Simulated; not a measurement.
# Timings for C5H10BCl: r²SCAN, CCSD(T) and more

C5H10BCl (SMILES C=C(BCl)CCC) has 17 atoms, and is taken here as neutral and with spin multiplicity 1. A run at the CCSD(T)/def2-SVP level (152 basis functions) took 33 s, on 4 threads of an Arm Neoverse V1. Every run below took under a minute.

Neighbour distances include: B–Cl 1.77 Å, C–C 1.35 to 1.54 Å, B–C 1.55 Å, C–H 1.09 to 1.10 Å. Single points, run with an electronic-structure code. Each run used 4 threads of an Arm Neoverse V1.
- MP2 (def2-TZVPP, 368 functions; 11 frozen orbitals): 11 s; energy −680.60036 hartree, correlation energy −1.13535 hartree
- CCSD(T) (def2-SVP, 152 functions; 11 frozen orbitals): 33 s; energy −680.09928 hartree, correlation energy −1.02689 hartree

No ratio is drawn from the two times, since the runs differ in settings.

Another geometry was used too. Neighbour distances include: B–Cl 1.70 Å, C–C 1.34 to 1.53 Å, B–C 1.56 Å, C–H 1.08 to 1.09 Å. Single point, computed with an electronic-structure code. Settings: def2-SVP (152 functions); no search from other starts. r²SCAN-D4 took 2.1 s on 4 threads of an Arm Neoverse V1. Result: energy −681.14423 hartree.

The CCSD(T)/def2-SVP run was launched with `dft run input.yaml --threads 4 --pin off --max-ram 7830MiB --events-out events.jsonl --progress --plain --runs-dir runs`.

Times are wall-clock times, each measured once on a shared host, where other jobs can slow it. The times of the program are those of a development build of December 2026. Unless noted, its times include a search for a lower state from other starts. The results hold for the settings shown, and need not be converged.
